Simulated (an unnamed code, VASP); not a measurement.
# RbCu2Br3: results and run times by method

The system is a crystal of composition RbCu2Br3. A relaxation of cell and atoms at the r²SCAN+rVV10 level (6 atoms, 6×6×6 k mesh) needed 3.2 min in the unnamed code, on 2 threads of an Arm Neoverse V2.

Starting cell: 6 atoms, space group Cmmm, edges of 9.777, 9.777 and 3.804 Å, angles of 90°, 90° and 149.5°, 30.75 Å³ per atom. Relaxation of cell and atoms, run with the unnamed code. Settings: plane waves to 500 eV with PAW; a 6×6×6 k mesh; no spin polarisation. r²SCAN+rVV10 took 3.2 min on 2 threads of an Arm Neoverse V2. Result: relaxed volume 30.16 Å³/atom, gap 1.03 eV.

The cell is the same as at the start above. Single point with forces and stress, run with VASP 6.6.1. Settings: plane waves to 600 eV with PAW (Br, Cu, Rb_sv); a 4×4×4 k mesh; no spin polarisation; PBEsol. Result: gap 0.66 eV, pressure 0.1 GPa, largest force 0.015 eV/Å.

The r²SCAN+rVV10 run was launched with `dft run input.yaml --threads 2 --pin off --max-ram 2211MiB --backend cpu --events-out ev --progress --plain --runs-dir out`.

Times are wall-clock times, each measured once on a host shared with other jobs, which makes it rough. The times of the unnamed code are those of a development build of December 2026. Gaps are read on the k mesh, which can miss the band edges. Results belong to these settings; their convergence is not shown here.
